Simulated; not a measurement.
Timings for CsLiS: PBE and r²SCAN

The system is a crystal of composition CsLiS. A relaxation of the atoms at the r²SCAN level (6 atoms, 6×6×4 k mesh) finished in 57 s, on 2 threads of an Arm Neoverse V2, building on an earlier run. Every run below took under a minute.

Starting cell: 6 atoms, space group P4/nmm, edges of 4.532, 4.532 and 7.432 Å, angles of 90°, 25.44 Å³ per atom. Relaxation of the atoms, computed with an electronic-structure code. Further output: DOS, Bader charges, populations and fields on a grid. Settings: plane waves to 500 eV with PAW; a 6×6×4 k mesh; no spin polarisation; started from an earlier run. r²SCAN took 57 s on 2 threads of an Arm Neoverse V2. Result: gap 2.83 eV.

Another cell: 6 atoms, space group P4/nmm, edges of 4.448, 4.448 and 7.294 Å, angles of 90°, 24.05 Å³ per atom. Single point with forces, stress and fields on a grid, computed with an electronic-structure code. Settings: plane waves to 420 eV with PAW; a 4×4×3 k mesh; no spin polarisation. PBE took 4.1 s on 1 thread of an Arm Neoverse V1. Result: gap 2.61 eV, pressure 2.8 GPa, largest force 0.641 eV/Å.

The forces show that the atoms are well away from equilibrium.

The r²SCAN run was launched with:
    dft run input.yaml --threads 2 --pin off --max-ram 3584MiB --backend cpu --events-out ev --progress --plain --runs-dir out

Times are wall-clock times, each measured once on a shared host, where other jobs can slow it. The program was a development build of December 2026, and later builds may differ in speed. Gaps are read on the k mesh, which can miss the band edges. Results belong to these settings; their convergence is not shown here.
